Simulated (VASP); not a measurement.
# Mg31CoO32: results and run times by method

The system is a supercell of composition Mg31CoO32. A run at the r²SCAN level (64 atoms, 1×1×1 k mesh) needed 19 min in VASP, with 1 MPI rank on an AMD EPYC (Zen 5).

Cell: 64 atoms, edges of 8.420 Å, angles of 90°, 9.33 Å³ per atom. Single points with forces, stress and populations, run with VASP 6.6.1. Settings: a 1×1×1 k mesh; spin-polarised.
- PBE+U (plane waves to 520 eV with PAW (Co, Mg, O); U = 3.3 eV on Co): 3.3 min on one NVIDIA H100 GPU and 1 MPI rank on an AMD EPYC 7R13 (Zen 3); no gap, pressure 4.4 GPa, largest force 0.393 eV/Å, net moment 3.00 μB
- r²SCAN (plane waves to 580 eV with PAW (Co, Mg, O)): 19 min with 1 MPI rank on an AMD EPYC (Zen 5); no gap, pressure −1.8 GPa, largest force 0.412 eV/Å, net moment 3.00 μB

No ratio is drawn from the two times, since the runs differ in hardware and settings. The time of r²SCAN includes a first step with PBE, which took 7.1 min.

Each step of the r²SCAN run was launched with `mpirun -np 1 vasp_gam > vasp.out`.

Times are wall-clock times, each measured once on a shared host, where other jobs can slow it. Other jobs may have used the GPU too. The 1×1×1 mesh is coarse, and a denser one would cost more. Results belong to these settings; their convergence is not shown here.
